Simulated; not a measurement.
# What PBE and CCSD(T) cost for CH5NSSi

CH5NSSi (SMILES C#N.[SiH3]S) has 9 atoms, and is taken here as neutral and with spin multiplicity 1. A run at the CCSD(T)/def2-TZVP level (166 basis functions) needed 81 s, on 1 thread of an Intel Xeon at 2.5 GHz (Skylake/Cascade Lake).

Neighbour distances include: Si–S 2.14 Å, C–N 1.15 Å, S–H 1.34 Å, Si–H 1.48 Å. No bond of normal length joins CHN and SiH4S, which come within 2.60 Å. Single points, computed with an electronic-structure code. Settings: def2-TZVP (166 functions). Each run used 1 thread of an Intel Xeon at 2.5 GHz (Skylake/Cascade Lake).
- PBE: 5.7 s; energy −783.14131 hartree
- SVWN5: 3.3 s; energy −780.21637 hartree
- B97M-V: 19 s; energy −783.40111 hartree
- HF: 4.2 s; energy −781.74691 hartree
- B3LYP-D3(BJ)-ATM: 8.1 s; energy −783.64577 hartree
- CCSD(T) (12 frozen orbitals): 81 s; energy −782.46415 hartree, correlation energy −0.71723 hartree

On like hardware and at like settings, B3LYP-D3(BJ)-ATM took about 1.4 times as long as PBE. No ratio to PBE is drawn for B97M-V or CCSD(T), since the runs differ in settings.

The CCSD(T) run was launched with `dft run job.yaml --threads 1 --pin off --max-ram 2610MiB --events-out events.jsonl --progress --plain --runs-dir runs`.

Each time is the wall time of a single run on a shared host, where other jobs can slow it. The times of the program are those of a development build of December 2026. Unless noted, its times include a search for a lower state from other starts. The results hold for the settings shown, and need not be converged.
